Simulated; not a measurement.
The cost of calculations on Si2NH2F2

Si2NH2F2 (SMILES F[SiH][N][SiH]F) has 7 atoms, and is taken here as neutral and with spin multiplicity 2. A run at the r²SCAN-D4/def2-SVP level (88 basis functions) took 1.5 s, on 2 threads of an Intel Xeon 6975P-C (Granite Rapids). Every run below took under ten seconds.

Neighbour distances: Si–F 1.61 to 1.63 Å, Si–N 1.62 to 1.70 Å, Si–H 1.44 Å. Single points, run with an electronic-structure code. Settings: unrestricted. Each run used 2 threads of an Intel Xeon 6975P-C (Granite Rapids).

Method     Basis                    Energy (hartree)  Wall time  Notes
r²SCAN-D4  def2-SVP (88 functions)  −834.14182        1.5 s      no search from other starts
HF         STO-3G (35 functions)    −822.12226        0.28 s

No cost ratio is given, since the runs differ in settings. ⟨S²⟩ of the unrestricted determinant reaches 1.15, against 0.75 for a pure spin state.

The r²SCAN-D4/def2-SVP run was launched with:
    dft run input.yaml --threads 2 --pin off --max-ram 4350MiB --events-out events.jsonl --progress --plain --runs-dir runs

Times are wall-clock times, each measured once on a host shared with other jobs, which makes it rough. The times of the program are those of a development build of December 2026. Unless noted, its times include a search for a lower state from other starts. Results belong to these settings; their convergence is not shown here.
